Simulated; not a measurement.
# How long does CCSD(T) take for CH3AlMgN?

CH3AlMgN has 7 atoms, and is taken here as neutral and with spin multiplicity 2. A run at the CCSD(T)/def2-SVP level (79 basis functions) took 27 s, on 1 thread of an Arm Neoverse N1.

Neighbour distances include: Mg–Al 2.62 Å, Al–N 1.91 Å, Mg–N 2.49 Å, C–N 1.18 Å. Single points, computed with an electronic-structure code. Settings: unrestricted. Each run used 1 thread of an Arm Neoverse N1.
- PBE0 (def2-TZVPD, 179 functions; also forces): 26 s; energy −536.85382 hartree, dipole 2.46 D
- MP2 (def2-TZVPP, 178 functions; 8 frozen orbitals): 12 s; energy −536.25309 hartree, correlation energy −0.60653 hartree
- CCSD(T) (def2-SVP, 79 functions; 8 frozen orbitals): 27 s; energy −535.79405 hartree, correlation energy −0.41705 hartree

No ratio to PBE0/def2-TZVPD is drawn for MP2/def2-TZVPP or CCSD(T)/def2-SVP, since the runs differ in settings.

The CCSD(T)/def2-SVP run was launched with `dft run input.yaml --threads 1 --pin off --max-ram 2610MiB --events-out events.jsonl --progress --plain --runs-dir runs`.

Times are wall-clock times, each measured once on a shared host, where other jobs can slow it. The program was a development build of December 2026, and later builds may differ in speed. Unless noted, its times include a search for a lower state from other starts. The results hold for the settings shown, and need not be converged.
